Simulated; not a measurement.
# How long does HSE06 take for Mo17GaHS36?

The system is a supercell of composition Mo17GaHS36 with a charge of +1 per cell. A run at the HSE06 level (55 atoms, 1×1×1 shifted k mesh) needed 11 min, on 8 threads of an Arm Neoverse V2, building on an earlier run.

Cell: 55 atoms, edges of 9.367, 9.367 and 12.083 Å, angles of 90°, 90° and 120°, 16.69 Å³ per atom. Single points with forces, run with an electronic-structure code. Settings: a 1×1×1 shifted k mesh; spin-polarised; total moment held.

| Method | Basis | Gap (eV) | Largest force (eV/Å) | Net moment (μB) | Wall time | Hardware | Notes |
| --- | --- | --- | --- | --- | --- | --- | --- |
| LDA | PAW (an earlier set), 420 eV | 0.14 | 0.456 | 1.00 | 5.3 s | 1 × NVIDIA H100 + 2 threads, AMD EPYC 7R13 (Zen 3) |  |
| PBE | PAW (an earlier set), 550 eV | 0.20 | 0.031 | 1.00 | 3.6 s | 1 × NVIDIA H100 + 2 threads, AMD EPYC 7R13 (Zen 3) |  |
| r²SCAN | PAW (an earlier set), 500 eV | 0.41 | 0.370 | 1.00 | 9.8 s | 1 × NVIDIA H100 + 2 threads, AMD EPYC 7R13 (Zen 3) |  |
| HSE06 | PAW (an earlier set), 420 eV | – | 0.624 | – | 11 min | 8 threads, Arm Neoverse V2 | started from an earlier run; also populations, field gradients and analysis of states |
| HSE06 | PAW (an earlier set), 420 eV | – | 0.624 | – | 60 s | 1 × NVIDIA H100 + 2 threads, AMD EPYC 7R13 (Zen 3) | started from an earlier run; also populations, field gradients and analysis of states |

No ratio to PBE is drawn for r²SCAN, HSE06 (CPU) or HSE06 (GPU), since the runs differ in hardware or settings. At one k point in this cell, the results of HSE06 (CPU) and HSE06 (GPU) may be off.

The HSE06 (CPU) run was launched with `dft run input.yaml --threads 8 --pin off --max-ram 18841MiB --backend cpu --events-out ev --progress --plain --runs-dir out`.

Times are wall-clock times, each measured once on a shared host, where other jobs can slow it. Other jobs may have used the GPU too. The program was a development build of December 2026, and later builds may differ in speed. With spin, its times can include a search for a lower state. Gaps lie between the cell's highest filled and lowest empty level on the k mesh. The 1×1×1 mesh is coarse, and a denser one would cost more. Results belong to these settings; their convergence is not shown here.
